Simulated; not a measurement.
# W5C: results and run times by method

The system is a crystal of composition W5C. A run at the r²SCAN level (6 atoms, 10×10×10 k mesh) finished in 75 s, on 1 thread of an Arm Neoverse V2. Every run below took under five minutes.

Cell: 6 atoms, space group I4/m, edges of 5.004 Å, angles of 100.3°, 100.3° and 129.9°, 14.52 Å³ per atom. Single points with forces and stress, computed with an electronic-structure code. Settings: a 10×10×10 k mesh; no spin polarisation. Each one ran with 1 thread of an Arm Neoverse V2.

| Method | Basis | Gap (eV) | Pressure (GPa) | Largest force (eV/Å) | Wall time | Notes |
| --- | --- | --- | --- | --- | --- | --- |
| PBE | PAW, 420 eV | none | 0.0 | 0.001 | 2.9 min | also bands on a path, DOS, Bader charges, populations and fields on a grid |
| r²SCAN | PAW, 500 eV | none | −4.5 | 0.067 | 75 s |  |

No ratio is drawn from the two times, since the runs differ in settings.

The r²SCAN run was launched with `dft run input.yaml --threads 1 --pin off --max-ram 2560MiB --backend cpu --events-out ev --progress --plain --runs-dir out`.

Each time is the wall time of a single run on a host shared with other jobs, which makes it rough. The program was a development build of December 2026, and later builds may differ in speed. The results hold for the settings shown, and need not be converged.
